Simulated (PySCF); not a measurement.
# Timings for CH4CuO3S: B97-2, PBE0 and more

CH4CuO3S has 10 atoms, and is taken here with a charge of +1 and with spin multiplicity 1. A run at the PBE0-D3(BJ)/def2-TZVP level (230 basis functions) took 7.7 s in PySCF, on 1 thread of an AMD EPYC 9R45 (Zen 5).

Neighbour distances include: Cu–S 2.67 Å, Cu–O 2.18 to 2.19 Å, S–O 1.48 to 1.58 Å, C–S 1.75 Å. Single points, run with PySCF 2.14.0 (with in-house routines). Settings: def2-TZVP (230 functions); density fitting. Each one ran with 1 thread of an AMD EPYC 9R45 (Zen 5).

| Method | Energy (hartree) | HOMO–LUMO gap (eV) | Wall time |
| --- | --- | --- | --- |
| B97-2 | −2305.10858 | 5.08 | 8.0 s |
| CAM-B3LYP-D3(BJ) | −2304.80427 | 7.84 | 10 s |
| PBE0-D3(BJ) | −2304.12166 | 5.39 | 7.7 s |

Each time is the wall time of a single run on a shared host, where other jobs can slow it. Results belong to these settings; their convergence is not shown here.
